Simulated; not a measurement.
# The cost of calculations on CaMg15O16

The system is a periodic cell of composition CaMg15O16. A run at the HSE06 level (64 atoms, 1×1×1 k mesh) finished in 16 s, on one NVIDIA GB300 GPU and 8 threads of an Arm Neoverse V2.

Cell: 64 atoms, space group Cmmm, edges of 8.515 Å, angles of 90°, 9.65 Å³ per atom. Single points with forces, populations and analysis of states, computed with an electronic-structure code. Settings: a 1×1×1 k mesh; no spin polarisation. Hardware for each run: one NVIDIA GB300 GPU and 8 threads of an Arm Neoverse V2.

| Method | Basis | Gap (eV) | Largest force (eV/Å) | Wall time |
| --- | --- | --- | --- | --- |
| r²SCAN | PAW, 500 eV | 5.45 | 0.122 | 4.6 s |
| HSE06 | PAW, 420 eV | 6.32 | 0.096 | 16 s |

No cost ratio is given, since the runs differ in settings.

The HSE06 run was launched with `dft run in.yaml --threads 8 --pin off --max-ram 76000MiB --runs-dir r --events-out ev --progress --plain --backend cuda --devices 0,`.

Times are wall-clock times, each measured once on a host shared with other jobs, which makes it rough. Other jobs may have used the GPU too. The program was a development build of December 2026, and later builds may differ in speed. Gaps are read on the k mesh, which can miss the band edges. The 1×1×1 mesh is coarse, and a denser one would cost more. The results hold for the settings shown, and need not be converged.
